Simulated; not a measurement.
# GeNH6: results and run times by method

GeNH6 has 8 atoms, and is taken here as neutral and with spin multiplicity 2. A run at the CCSDT(Q)/cc-pVDZ level (71 basis functions) took 6.0 s, on one NVIDIA H100 GPU and 2 threads of an AMD EPYC 7R13 (Zen 3). Every run below took under ten seconds.

Neighbour distances: Ge–H 1.54 to 1.63 Å, N–H 1.01 to 1.27 Å. The geometry need not be a minimum. Single points, run with an electronic-structure code. Settings: cc-pVDZ (71 functions).

| Method | Energy (hartree) | Correlation energy (hartree) | Wall time | Hardware | Notes |
| --- | --- | --- | --- | --- | --- |
| PBE | −2134.83554 | – | 1.6 s | 1 thread, AMD EPYC 7R13 (Zen 3) | unrestricted |
| r²SCAN | −2135.18700 | – | 3.7 s | 1 thread, AMD EPYC 7R13 (Zen 3) | unrestricted |
| HF | −2133.17193 | – | 1.0 s | 1 thread, AMD EPYC 7R13 (Zen 3) | unrestricted |
| B3LYP | −2135.28287 | – | 2.5 s | 1 thread, AMD EPYC 7R13 (Zen 3) | unrestricted |
| PBE0 | −2134.89839 | – | 2.4 s | 1 thread, AMD EPYC 7R13 (Zen 3) | unrestricted |
| ωB97M-V | −2135.06004 | – | 9.0 s | 1 thread, AMD EPYC 7R13 (Zen 3) | unrestricted |
| B2PLYP | −2134.73747 | – | 2.6 s | 1 thread, AMD EPYC 7R13 (Zen 3) | 15 frozen orbitals; unrestricted |
| RPA@PBE | −2133.66853 | −0.53270 | 2.7 s | 1 thread, AMD EPYC 7R13 (Zen 3) | 15 frozen orbitals; unrestricted |
| MRCISD+Q(3,3) | −2133.50513 | – | 1.8 s | 1 × NVIDIA H100 + 2 threads, AMD EPYC 7R13 (Zen 3) | frozen core; restricted open-shell |
| CCSD(T) | −2133.50917 | −0.33724 | 6.0 s | 1 thread, AMD EPYC 7R13 (Zen 3) | 15 frozen orbitals; unrestricted |
| CCSDT(Q) | −2133.51078 | −0.33884 | 6.0 s | 1 × NVIDIA H100 + 2 threads, AMD EPYC 7R13 (Zen 3) | 15 frozen orbitals; unrestricted |

No ratio to PBE is drawn for the higher levels, because of different hardware or settings or searches for a lower state. CCSDT(Q) lies 1.61 millihartree below CCSD(T).

The CCSDT(Q) run was launched with `dft run in.yaml --threads 2 --pin off --events-out ev --progress --plain --max-ram 16896MiB --backend cuda --devices 0, --max-vram 18GiB`.

Each time is the wall time of a single run on a host shared with other jobs, which makes it rough. Other jobs may have used the GPU too. The program was a development build of December 2026, and later builds may differ in speed. Unless noted, its times include a search for a lower state from other starts. The results hold for the settings shown, and need not be converged.
